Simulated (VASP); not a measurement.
# How long does HSE06 take for Si31C32?

The system is a supercell of composition Si31C32 with a charge of −1 per cell. A run at the HSE06 level (63 atoms, 1×1×1 k mesh) finished in 21 min in VASP, on one NVIDIA H100 GPU and 4 MPI ranks on an AMD EPYC 7R13 (Zen 3).

Cell: 63 atoms, edges of 8.714 Å, angles of 90°, 10.50 Å³ per atom. Single points with forces, stress and populations, run with VASP 6.6.1. Settings: plane waves to 520 eV with PAW (C, Si); a 1×1×1 k mesh; spin-polarised.

| Method | Largest force (eV/Å) | Net moment (μB) | Wall time | Hardware | Notes |
| --- | --- | --- | --- | --- | --- |
| PBEsol | 0.016 | 3.00 | 5.9 min | 1 MPI rank, Intel Xeon Platinum 8488C (Sapphire Rapids) | also fields on a grid |
| HSE06 | 0.078 | 3.00 | 21 min | 1 × NVIDIA H100 + 4 MPI ranks, AMD EPYC 7R13 (Zen 3) | PRECFOCK = Fast |

No cost ratio is given, since the runs differ in hardware and settings. The time of HSE06 includes a first step with PBE, which took 6.3 min. A busy host probably lengthened the run of HSE06.

Each step of the HSE06 run was launched with `mpirun -np 4 vasp_gam > vasp.out`.

Times are wall-clock times, each measured once on a host shared with other jobs, which makes it rough. Other jobs may have used the GPU too. The 1×1×1 mesh is coarse, and a denser one would cost more. The results hold for the settings shown, and need not be converged.
